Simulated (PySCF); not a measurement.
# The cost of calculations on C4H3F3Ge

C4H3F3Ge (SMILES C#[C][GeH2][C](F)=C(F)F) has 11 atoms, and is taken here as neutral and with spin multiplicity 1. An NMR calculation at the PBE0/pcSseg-1 level (175 basis functions) needed 21 s in PySCF, on 1 thread of an Arm Neoverse V2.

Neighbour distances include: Ge–C 1.90 to 1.95 Å, C–F 1.30 to 1.34 Å, C–C 1.22 to 1.33 Å, Ge–H 1.53 Å. NMR calculations, run with PySCF 2.14.0 (with in-house routines). Settings: density fitting. Each one ran with 1 thread of an Arm Neoverse V2.

| Method | Basis | Mean C shielding (ppm) | Mean H shielding (ppm) | HOMO–LUMO gap (eV) | Wall time | Notes |
| --- | --- | --- | --- | --- | --- | --- |
| PBE0 | pcSseg-1 (175 functions) | 61.7 | 27.10 | 7.13 | 21 s | continuum solvent, chloroform; also field gradients |
| ωB97X-D | pcSseg-2 (357 functions) | 58.5 | 27.50 | 10.72 | 96 s |  |

No cost ratio is given, since the runs differ in settings.

Each time is the wall time of a single run on a host shared with other jobs, which makes it rough. The results hold for the settings shown, and need not be converged.
